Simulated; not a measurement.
# CsH3O2: results and run times by method

The system is a crystal of composition CsH3O2. A relaxation of cell and atoms at the r²SCAN+rVV10 level (6 atoms, 6×6×8 k mesh) finished in 14 s, on 2 threads of an AMD EPYC 9R45 (Zen 5). Every run below took under five minutes.

Starting cell: 6 atoms, space group P6/mmm, edges of 4.894, 4.894 and 2.854 Å, angles of 90°, 90° and 120°, 9.87 Å³ per atom. Relaxation of cell and atoms, run with an electronic-structure code. Settings: plane waves to 500 eV with PAW; a 6×6×8 k mesh; no spin polarisation. r²SCAN+rVV10 took 14 s on 2 threads of an AMD EPYC 9R45 (Zen 5). Result: relaxed volume 10.20 Å³/atom, no gap.

Starting cell: 6 atoms, space group P1, edges of 4.964, 4.943 and 2.888 Å, angles of 88.4°, 91.2° and 121.2°, 10.09 Å³ per atom. Relaxation of cell and atoms, run with an electronic-structure code. Settings: plane waves to 420 eV with PAW; a 6×6×6 k mesh; no spin polarisation. PBEsol took 94 s on 2 threads of an AMD EPYC 9R45 (Zen 5). Result: relaxed volume 12.47 Å³/atom, gap 4.56 eV.

The r²SCAN+rVV10 run was launched with `dft run input.yaml --threads 2 --pin off --max-ram 2211MiB --backend cpu --events-out ev --progress --plain --runs-dir out`.

Each time is the wall time of a single run on a shared host, where other jobs can slow it. The program was a development build of December 2026, and later builds may differ in speed. Gaps are read on the k mesh, which can miss the band edges. The results hold for the settings shown, and need not be converged.
